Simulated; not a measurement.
# BSi3 at 2 levels of theory: results, times and hardware

The system is a crystal of composition BSi3. A run at the r²SCAN level (8 atoms, 10×4×6 k mesh) took 35 s, on 1 thread of an Arm Neoverse V2. Every run below took under five minutes.

Cell: 8 atoms, space group Pmmn, edges of 3.384, 7.247 and 5.273 Å, angles of 90°, 16.16 Å³ per atom. Single points with forces and stress, computed with an electronic-structure code. Settings: a 10×4×6 k mesh; no spin polarisation. Each run used 1 thread of an Arm Neoverse V2.

| Method | Basis | Gap (eV) | Pressure (GPa) | Largest force (eV/Å) | Wall time | Notes |
| --- | --- | --- | --- | --- | --- | --- |
| PBE | PAW, 420 eV | none | 0.0 | 0.001 | 2.8 min | also bands on a path, DOS, Bader charges, populations and fields on a grid |
| r²SCAN | PAW, 500 eV | none | −1.2 | 0.059 | 35 s |  |

No ratio is drawn from the two times, since the runs differ in settings.

The r²SCAN run was launched with `dft run input.yaml --threads 1 --pin off --max-ram 2560MiB --backend cpu --events-out ev --progress --plain --runs-dir out`.

Each time is the wall time of a single run on a shared host, where other jobs can slow it. The program was a development build of December 2026, and later builds may differ in speed. The results hold for the settings shown, and need not be converged.
